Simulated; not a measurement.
# Timings for C5H5BrCl2: HF and r²SCAN

C5H5BrCl2 (SMILES ClCC1CC1=C(Cl)Br) has 13 atoms, and is taken here as neutral and with spin multiplicity 1. A run at the r²SCAN-D4/def2-SVP level (163 basis functions) finished in 2.6 s, on 4 threads of an Arm Neoverse V1.

Neighbour distances: C–Br 1.91 Å, C–Cl 1.73 to 1.79 Å, C–C 1.31 to 1.52 Å, C–H 1.08 to 1.09 Å. Single points, computed with an electronic-structure code. Hardware for each run: 4 threads of an Arm Neoverse V1.
- r²SCAN-D4 (def2-SVP, 163 functions; no search from other starts): 2.6 s; energy −3687.10929 hartree
- HF (STO-3G, 66 functions): 0.36 s; energy −3643.68639 hartree

No ratio is drawn from the two times, since the runs differ in settings.

The r²SCAN-D4/def2-SVP run was launched with `dft run input.yaml --threads 4 --pin off --max-ram 7830MiB --events-out events.jsonl --progress --plain --runs-dir runs`.

Times are wall-clock times, each measured once on a shared host, where other jobs can slow it. The times of the program are those of a development build of December 2026. Unless noted, its times include a search for a lower state from other starts. Results belong to these settings; their convergence is not shown here.
